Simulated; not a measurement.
# How long does CCSD(T) take for Si4O4?

Si4O4 has 8 atoms, and is taken here with a charge of +1 and with spin multiplicity 2. A run at the CCSD(T)/def2-SVP level (128 basis functions) needed 73 s, on 4 threads of an Arm Neoverse V2, building on an earlier run. Every run below took under five minutes.

Neighbour distances: Si–O 1.68 Å. Single points, computed with an electronic-structure code. Settings: unrestricted; no search from other starts. Each one ran with 4 threads of an Arm Neoverse V2.

| Method | Basis | Energy (hartree) | Correlation energy (hartree) | Wall time | Notes |
| --- | --- | --- | --- | --- | --- |
| PBE-D4 | def2-TZVP (272 functions) | −1458.13341 | – | 7.5 s | started from an earlier run |
| CAM-B3LYP-D4 | def2-TZVP (272 functions) | −1458.94387 | – | 20 s | started from an earlier run |
| PBE0-D4 | def2-TZVP (272 functions) | −1458.19722 | – | 17 s |  |
| CCSD(T) | def2-SVP (128 functions) | −1455.59888 | −1.08355 | 73 s | 24 frozen orbitals; started from an earlier run |

No ratio to PBE-D4/def2-TZVP is drawn for CAM-B3LYP-D4/def2-TZVP, PBE0-D4/def2-TZVP or CCSD(T)/def2-SVP, because of different settings or a start from an earlier run. The T1 diagnostic reaches 0.061, so coupled cluster is less dependable here than usual.

The CCSD(T)/def2-SVP run was launched with `dft run in.yaml --threads 4 --pin off --events-out ev --progress --plain --max-ram 4787MiB`.

Each time is the wall time of a single run on a shared host, where other jobs can slow it. The program was a development build of December 2026, and later builds may differ in speed. Results belong to these settings; their convergence is not shown here.
